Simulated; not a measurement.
# The cost of calculations on C2H8AlN

C2H8AlN has 12 atoms, and is taken here with a charge of −1 and with spin multiplicity 2. A run at the PBE0-D4/def2-TZVPD level (226 basis functions) needed 7.5 s, on 4 threads of an Arm Neoverse V1, building on an earlier run. Every run below took under ten seconds.

Neighbour distances: Al–N 1.79 Å, C–N 1.44 Å, Al–H 1.59 Å, C–H 1.10 to 1.11 Å. Single points, computed with an electronic-structure code. Settings: def2-TZVPD (226 functions); unrestricted; no search from other starts; started from an earlier run. Each one ran with 4 threads of an Arm Neoverse V1.

| Method | Energy (hartree) | Wall time |
| --- | --- | --- |
| PBE-D4 | −377.93309 | 9.5 s |
| r²SCAN-D4 | −378.14002 | 9.5 s |
| PBE0-D4 | −377.97288 | 7.5 s |

No ratio to PBE-D4 is drawn for r²SCAN-D4 or PBE0-D4, because of a start from an earlier run. The highest filled level lies above zero in at least one run, where the extra charge is then held only by the finite basis.

The PBE0-D4 run was launched with `dft run in.yaml --threads 4 --pin off --events-out ev --progress --plain --max-ram 3916MiB`.

Times are wall-clock times, each measured once on a shared host, where other jobs can slow it. The program was a development build of December 2026, and later builds may differ in speed. The results hold for the settings shown, and need not be converged.
